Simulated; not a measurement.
# Timings for C2H8OSiZn: r²SCAN, CCSD(T) and more

C2H8OSiZn (SMILES C[SiH](C)[O][ZnH]) has 13 atoms, and is taken here as neutral and with spin multiplicity 1. A run at the CCSD(T)/def2-SVP level (131 basis functions) needed 49 s, on 2 threads of an Arm Neoverse V1.

Neighbour distances include: Zn–O 1.77 Å, Si–O 1.65 Å, Si–C 1.88 to 1.89 Å, Zn–H 1.51 Å. Single points, run with an electronic-structure code. Each one ran with 2 threads of an Arm Neoverse V1.
- PBE0 (def2-SVPD, 185 functions; also forces): 9.6 s; energy −2224.21898 hartree, HOMO–LUMO gap 7.37 eV, dipole 1.06 D
- MP2 (def2-TZVPP, 311 functions; 13 frozen orbitals): 14 s; energy −2223.71491 hartree, correlation energy −1.56316 hartree
- CCSD(T) (def2-SVP, 131 functions; 13 frozen orbitals): 49 s; energy −2222.61840 hartree, correlation energy −1.00128 hartree

No ratio to PBE0/def2-SVPD is drawn for MP2/def2-TZVPP or CCSD(T)/def2-SVP, since the runs differ in settings.

Another geometry was used too. Neighbour distances include: Zn–O 1.72 Å, Si–O 1.61 Å, Si–C 1.91 Å, Zn–H 1.45 Å. Single point, run with an electronic-structure code. Settings: def2-SVP (131 functions); no search from other starts. r²SCAN-D4 took 3.3 s on 2 threads of an Arm Neoverse V1. Result: energy −2224.61605 hartree.

The CCSD(T)/def2-SVP run was launched with `dft run input.yaml --threads 2 --pin off --max-ram 4350MiB --events-out events.jsonl --progress --plain --runs-dir runs`.

Times are wall-clock times, each measured once on a shared host, where other jobs can slow it. The times of the program are those of a development build of December 2026. Unless noted, its times include a search for a lower state from other starts. The results hold for the settings shown, and need not be converged.
